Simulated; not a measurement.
# HfSe2: results and run times by method

HfSe2 has 3 atoms, and is taken here as neutral and with spin multiplicity 1. A run at the CCSD(T)/def2-TZVPP level (152 basis functions) needed 8.0 s, on 4 threads of an AMD EPYC 9R45 (Zen 5), building on an earlier run. Every run below took under ten seconds.

Neighbour distances: Hf–Se 2.35 Å, Se–Se 2.24 Å. Single points, computed with an electronic-structure code. Settings: no search from other starts; core potential; started from an earlier run. Each one ran with 4 threads of an AMD EPYC 9R45 (Zen 5).
- PBE-D4 (def2-TZVP, 136 functions; also forces): 0.65 s; energy −4850.37642 hartree, HOMO–LUMO gap 1.10 eV, dipole 5.02 D
- r²SCAN-D4 (def2-TZVP, 136 functions): 1.1 s; energy −4851.04818 hartree, HOMO–LUMO gap 1.27 eV
- CAM-B3LYP-D4 (def2-TZVP, 136 functions): 1.1 s; energy −4851.24854 hartree, HOMO–LUMO gap 4.67 eV
- PBE0-D4 (def2-TZVP, 136 functions): 0.80 s; energy −4850.47774 hartree, HOMO–LUMO gap 2.76 eV
- r²SCANh-D4 (def2-TZVP, 136 functions): 1.2 s; energy −4851.02165 hartree, HOMO–LUMO gap 1.90 eV
- CCSD(T) (def2-TZVPP, 152 functions; 18 frozen orbitals): 8.0 s; energy −4847.97296 hartree, correlation energy −0.88351 hartree

No ratio to PBE-D4/def2-TZVP is drawn for the higher levels, since the runs differ in settings.

The CCSD(T)/def2-TZVPP run was launched with `dft run in.yaml --threads 4 --pin off --events-out ev --progress --plain --max-ram 3916MiB`.

Times are wall-clock times, each measured once on a host shared with other jobs, which makes it rough. The program was a development build of December 2026, and later builds may differ in speed. The results hold for the settings shown, and need not be converged.
